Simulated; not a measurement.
# How long does RPA@PBE take for TiSi?

TiSi has 2 atoms, and is taken here with a charge of +1 and with spin multiplicity 4, which need not be its ground state. A run at the RPA@PBE/def2-TZVPP level (106 basis functions) finished in 27 s, on one NVIDIA H100 GPU and 2 threads of an AMD EPYC 7R13 (Zen 3).

Neighbour distances: Ti–Si 2.46 Å. Single points, run with an electronic-structure code.

| Method | Basis | Energy (hartree) | Correlation energy (hartree) | Wall time | Hardware | Notes |
| --- | --- | --- | --- | --- | --- | --- |
| PBE | def2-TZVPP (106 functions) | −1138.19886 | – | 13 s | 1 × NVIDIA H100 + 2 threads, AMD EPYC 7R13 (Zen 3) | unrestricted |
| r²SCAN | def2-TZVPP (106 functions) | −1138.50255 | – | 32 s | 1 × NVIDIA H100 + 2 threads, AMD EPYC 7R13 (Zen 3) | unrestricted |
| HF | def2-TZVPP (106 functions) | −1137.05958 | – | 71 s | 1 thread, AMD EPYC 7R13 (Zen 3) | unrestricted |
| B3LYP | def2-TZVPP (106 functions) | −1138.59622 | – | 17 s | 1 × NVIDIA H100 + 2 threads, AMD EPYC 7R13 (Zen 3) | unrestricted |
| HSE06 | def2-TZVPP (106 functions) | −1138.22459 | – | 38 s | 1 × NVIDIA H100 + 2 threads, AMD EPYC 7R13 (Zen 3) | unrestricted |
| PBE0 | def2-TZVPP (106 functions) | −1138.23852 | – | 41 s | 1 × NVIDIA H100 + 2 threads, AMD EPYC 7R13 (Zen 3) | unrestricted |
| B2PLYP | def2-TZVPP (106 functions) | −1138.18302 | – | 34 s | 1 × NVIDIA H100 + 2 threads, AMD EPYC 7R13 (Zen 3) | 14 frozen orbitals; unrestricted |
| RPA@PBE | def2-TZVPP (106 functions) | −1137.30576 | −0.34885 | 27 s | 1 × NVIDIA H100 + 2 threads, AMD EPYC 7R13 (Zen 3) | 14 frozen orbitals; unrestricted |
| full CI | def2-SVP (49 functions) | −1136.96629 | – | 4.6 min | 1 × NVIDIA H100 + 2 threads, AMD EPYC 7R13 (Zen 3) | 14 frozen orbitals; restricted open-shell |

No ratio to PBE/def2-TZVPP is drawn for the higher levels, because of different settings or searches for a lower state. ⟨S²⟩ of the unrestricted determinant reaches 4.62, against 3.75 for a pure spin state.

Another geometry was used too. Neighbour distances: Ti–Si 2.48 Å. Single points, computed with an electronic-structure code. Settings: unrestricted.

| Method | Basis | Energy (hartree) | Correlation energy (hartree) | Wall time | Hardware | Notes |
| --- | --- | --- | --- | --- | --- | --- |
| PBE | def2-QZVPP (163 functions) | −1138.22711 | – | 18 s | 1 × NVIDIA H100 + 2 threads, AMD EPYC 7R13 (Zen 3) |  |
| MP2 | def2-mTZVP (55 functions) | −1137.10980 | −0.06578 | 0.90 s | 1 thread, Arm Neoverse V2 | 14 frozen orbitals; no search from other starts |

No cost ratio is given, since the runs differ in hardware and settings. ⟨S²⟩ of the unrestricted determinant reaches 4.55, against 3.75 for a pure spin state.

The RPA@PBE/def2-TZVPP run was launched with `dft run in.yaml --threads 2 --pin off --events-out ev --progress --plain --max-ram 24576MiB --backend cuda --devices 0, --max-vram 18GiB`.

Times are wall-clock times, each measured once on a host shared with other jobs, which makes it rough. Other jobs may have used the GPU too. The program was a development build of December 2026, and later builds may differ in speed. Unless noted, its times include a search for a lower state from other starts. The results hold for the settings shown, and need not be converged.
